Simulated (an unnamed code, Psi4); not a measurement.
# How long does CCSD(T) take for Si2N2H8?

Si2N2H8 (SMILES NN([SiH3])[SiH3]) has 12 atoms, and is taken here as neutral and with spin multiplicity 1. A run at the CCSD(T)/def2-TZVPP level (258 basis functions) needed 58 s in the unnamed code, on 4 threads of an Intel Xeon Platinum 8581C (Emerald Rapids).

Neighbour distances: Si–N 1.73 Å, N–N 1.43 Å, Si–H 1.48 to 1.49 Å, N–H 1.01 Å. Single points, run with the unnamed code. Each one ran with 4 threads of an Intel Xeon Platinum 8581C (Emerald Rapids).

| Method | Basis | Energy (hartree) | Correlation energy (hartree) | HOMO–LUMO gap (eV) | Dipole (D) | Wall time | Notes |
| --- | --- | --- | --- | --- | --- | --- | --- |
| LDA | def2-TZVPP (258 functions) | −690.07842 | – | 4.95 | – | 0.95 s |  |
| BLYP-D4 | def2-TZVPP (258 functions) | −693.32241 | – | 5.17 | – | 1.4 s |  |
| B97M-V | def2-TZVPP (258 functions) | −693.18700 | – | 5.73 | – | 4.3 s |  |
| r²SCAN-D4 | def2-TZVPP (258 functions) | −693.23805 | – | 5.83 | 1.40 | 2.7 s | also forces |
| HSE06-D4 | def2-TZVPP (258 functions) | −692.96411 | – | 6.54 | – | 2.3 s |  |
| PBE0-D4 | def2-TZVPP (258 functions) | −692.98423 | – | 7.31 | – | 1.9 s |  |
| r²SCANh-D4 | def2-TZVPP (258 functions) | −693.22946 | – | 6.61 | – | 3.2 s |  |
| PBE-QIDH | def2-TZVPP (258 functions) | −692.79405 | – | – | – | 3.7 s | 12 frozen orbitals |
| MP2 | def2-QZVPP (494 functions) | −692.24089 | −0.73039 | – | – | 16 s | 12 frozen orbitals |
| RPA@PBE | def2-TZVPP (258 functions) | −692.62432 | −1.19583 | – | – | 3.5 s | 12 frozen orbitals |
| CCSD(T) | def2-TZVPP (258 functions) | −692.24769 | −0.76153 | – | – | 58 s | 12 frozen orbitals |

At the same numerical settings on the same kind of machine, PBE-QIDH/def2-TZVPP took about 2.7 times as long as BLYP-D4/def2-TZVPP, RPA@PBE/def2-TZVPP about 2.6 times and CCSD(T)/def2-TZVPP about 43 times. No ratio to BLYP-D4/def2-TZVPP is drawn for r²SCAN-D4/def2-TZVPP or MP2/def2-QZVPP, since the runs differ in settings.

Neighbour distances: Si–N 1.73 Å, N–N 1.43 Å, Si–H 1.48 to 1.49 Å, N–H 1.01 Å. Single points, computed with Psi4 1.11. Settings: density fitting. Hardware for each run: 2 threads of an AMD EPYC 9R45 (Zen 5).

| Method | Basis | Energy (hartree) | Correlation energy (hartree) | HOMO–LUMO gap (eV) | Dipole (D) | Notes |
| --- | --- | --- | --- | --- | --- | --- |
| PBE-D4 | def2-TZVPP (258 functions) | −692.91592 | – | 5.14 | 1.38 |  |
| r²SCAN-D4 | def2-TZVPP (258 functions) | −693.23812 | – | 5.83 | 1.40 |  |
| B3LYP-D4 | def2-TZVPP (258 functions) | −693.42332 | – | 6.89 | 1.38 |  |
| MP2 | def2-QZVPP (494 functions) | −692.24050 | −0.73013 | – | – | 12 frozen orbitals; density fitting for correlation |
| CCSD(T) | def2-TZVPP (258 functions) | −692.24820 | −0.76211 | – | – | 12 frozen orbitals; density fitting for correlation |

No ratio to PBE-D4/def2-TZVPP is drawn for the higher levels, since the runs differ in settings.

The CCSD(T)/def2-TZVPP (unnamed code) run was launched with `dft run in.yaml --threads 4 --pin off --events-out ev --progress --plain --max-ram 10444MiB`.

Each time is the wall time of a single run on a shared host, where other jobs can slow it. The unnamed code was a development build of December 2026, and later builds may differ in speed. Unless noted, its times include a search for a lower state from other starts. The results hold for the settings shown, and need not be converged.
